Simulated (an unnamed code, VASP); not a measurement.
# BSi62 at 4 levels of theory: results, times and hardware

The system is a supercell of composition BSi62.

Cell: 63 atoms, edges of 10.866 Å, angles of 90°, 20.36 Å³ per atom. Single points with forces and populations, run with the unnamed code. Settings: spin-polarised. Hardware for each run: one NVIDIA H100 GPU and 2 threads of an AMD EPYC 7R13 (Zen 3).
- PBE (plane waves to 420 eV with PAW; 1×1×1 shifted mesh; symmetry off; also analysis of states): 26 s; gap 0.12 eV, largest force 0.050 eV/Å, net moment 1.00 μB
- PBEsol (plane waves to 420 eV with PAW; 2×2×2 shifted mesh; also stress): 9.8 s; no gap, largest force 0.368 eV/Å, net moment 0.50 μB
- r²SCAN (plane waves to 500 eV with PAW; 1×1×1 shifted mesh; symmetry off; also analysis of states): 32 s; gap 0.22 eV, largest force 0.136 eV/Å, net moment 1.00 μB

No ratio to PBE is drawn for r²SCAN, since the runs differ in settings.

Cell: 63 atoms, edges of 10.866 Å, angles of 90°, 20.36 Å³ per atom. Its atoms' positions may differ from those above. Single points with forces, stress and populations, run with VASP 6.6.1. Settings: plane waves to 420 eV with PAW (B, Si); a 1×1×1 k mesh; spin-polarised.
- PBEsol: pressure −0.6 GPa, largest force 0.306 eV/Å, net moment 0.01 μB
- HSE06 (PRECFOCK = Fast; also fields on a grid): pressure −0.6 GPa, largest force 0.585 eV/Å, net moment 0.99 μB

HSE06 includes a first step with PBE.

Each step of the HSE06 run was launched with `mpirun -np 4 vasp_gam > vasp.out`.

Each time is the wall time of a single run on a shared host, where other jobs can slow it. Other jobs may have used the GPU too. The unnamed code was a development build of December 2026, and later builds may differ in speed. With spin, its times can include a search for a lower state. Gaps lie between the cell's highest filled and lowest empty level on the k mesh. The results hold for the settings shown, and need not be converged.
